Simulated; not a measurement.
# C2H9N2V at 2 levels of theory: results, times and hardware

C2H9N2V (SMILES [CH3][V]([CH3])(=[NH])[NH2]) has 14 atoms, and is taken here as neutral and with spin multiplicity 3, which need not be its ground state. A run at the PBE0/def2-SVPD level (186 basis functions) finished in 44 s, on 2 threads of an Arm Neoverse V2.

Neighbour distances: V–N 1.59 to 1.81 Å, V–C 2.02 Å, N–H 1.01 to 1.02 Å, C–H 1.10 to 1.11 Å. Single point, computed with an electronic-structure code. Settings: def2-SVPD (186 functions); unrestricted. PBE0 took 44 s on 2 threads of an Arm Neoverse V2. Result: energy −1134.33759 hartree.

Another geometry was used too. Neighbour distances: V–N 1.61 to 1.82 Å, V–C 2.02 Å, N–H 1.02 Å, C–H 1.10 to 1.11 Å. Single point, run with an electronic-structure code. Settings: def2-SVP (132 functions); unrestricted; no search from other starts. r²SCAN-D4 took 11 s on 2 threads of an Arm Neoverse V2. Result: energy −1134.64580 hartree.

The PBE0/def2-SVPD run was launched with `dft run input.yaml --threads 2 --pin off --max-ram 6090MiB --events-out events.jsonl --progress --plain --runs-dir runs`.

Times are wall-clock times, each measured once on a shared host, where other jobs can slow it. The times of the program are those of a development build of December 2026. Unless noted, its times include a search for a lower state from other starts. The results hold for the settings shown, and need not be converged.
